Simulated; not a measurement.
# The cost of calculations on GaSiNH8O3

GaSiNH8O3 has 14 atoms, and is taken here as neutral and with spin multiplicity 1. A run at the CCSD(T)/def2-SVP level (146 basis functions) finished in 69 s, on 2 threads of an Intel Xeon Platinum 8259CL (Cascade Lake). Every run below took under five minutes.

Neighbour distances include: Ga–O 1.87 to 2.09 Å, Si–O 1.61 to 1.68 Å, Si–N 1.77 Å, Ga–H 1.57 Å. Single points, run with an electronic-structure code. Each one ran with 2 threads of an Intel Xeon Platinum 8259CL (Cascade Lake).

| Method | Basis | Energy (hartree) | Correlation energy (hartree) | Wall time | Notes |
| --- | --- | --- | --- | --- | --- |
| MP2 | def2-TZVPP (326 functions) | −2497.53256 | −1.32087 | 25 s | 18 frozen orbitals |
| CCSD(T) | def2-SVP (146 functions) | −2496.62600 | −1.12993 | 69 s | 18 frozen orbitals |

No ratio is drawn from the two times, since the runs differ in settings.

The CCSD(T)/def2-SVP run was launched with `dft run input.yaml --threads 2 --pin off --max-ram 6090MiB --events-out events.jsonl --progress --plain --runs-dir runs`.

Each time is the wall time of a single run on a shared host, where other jobs can slow it. The program was a development build of December 2026, and later builds may differ in speed. Unless noted, its times include a search for a lower state from other starts. The results hold for the settings shown, and need not be converged.
